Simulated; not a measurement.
C8H18N4Si at 2 levels of theory: results, times and hardware

C8H18N4Si has 31 atoms, and is taken here with a charge of +1 and with spin multiplicity 2. A run at the PBE0-D4/def2-TZVP level (517 basis functions) finished in 7.0 s, on one NVIDIA H100 GPU and 2 threads of an AMD EPYC 7R13 (Zen 3), building on an earlier run. Every run below took under ten seconds.

Neighbour distances include: Si–N 1.82 to 1.92 Å, Si–C 2.33 Å, C–N 1.34 to 1.45 Å, C–C 1.49 Å. Single points, run with an electronic-structure code. Settings: def2-TZVP (517 functions); unrestricted; no search from other starts; density fitting; started from an earlier run. Each one ran with one NVIDIA H100 GPU and 2 threads of an AMD EPYC 7R13 (Zen 3).

Method   Energy (hartree)  Wall time
PBE-D4   −823.41773        5.0 s
PBE0-D4  −823.49003        7.0 s

No cost ratio is given, because of a start from an earlier run.

The PBE0-D4 run was launched with:
    dft run in.yaml --threads 2 --pin off --events-out ev --progress --plain --max-ram 32768MiB --backend cuda --devices 0, --max-vram 18GiB

Each time is the wall time of a single run on a host shared with other jobs, which makes it rough. Other jobs may have used the GPU too. The times of the program are those of a development build of December 2026. Results belong to these settings; their convergence is not shown here.
